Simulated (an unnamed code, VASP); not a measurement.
# Sn31Te31: results and run times by method

The system is a supercell of composition Sn31Te31. A run at the r²SCAN level (62 atoms, 1×1×1 shifted k mesh) finished in 16 s in the unnamed code, on one NVIDIA H100 GPU and 4 threads of an AMD EPYC 7R13 (Zen 3).

Cell: 62 atoms, edges of 12.569 Å, angles of 90°, 32.03 Å³ per atom. Single point with forces, populations and analysis of states, run with the unnamed code. Settings: plane waves to 500 eV with PAW; a 1×1×1 shifted k mesh; no spin polarisation; symmetry off. r²SCAN took 16 s on one NVIDIA H100 GPU and 4 threads of an AMD EPYC 7R13 (Zen 3). Result: gap 0.15 eV, largest force 0.078 eV/Å.

Cell: 62 atoms, edges of 12.569 Å, angles of 90°, 32.03 Å³ per atom. Its atoms' positions may differ from those above. Single point with forces and stress, computed with VASP 6.6.1. Settings: plane waves to 400 eV with PAW (Sn_d, Te); a 1×1×1 shifted k mesh; no spin polarisation; symmetry off; PBEsol. Result: no gap, pressure −0.6 GPa, largest force 0.030 eV/Å.

The r²SCAN run was launched with `dft run in.yaml --threads 4 --pin off --max-ram 61750MiB --runs-dir r --events-out ev --progress --plain --backend cuda --devices 0, --max-vram 37GiB`.

Each time is the wall time of a single run on a host shared with other jobs, which makes it rough. Other jobs may have used the GPU too. The times of the unnamed code are those of a development build of December 2026. Gaps lie between the cell's highest filled and lowest empty level on the k mesh. The 1×1×1 mesh is coarse, and a denser one would cost more. The results hold for the settings shown, and need not be converged.
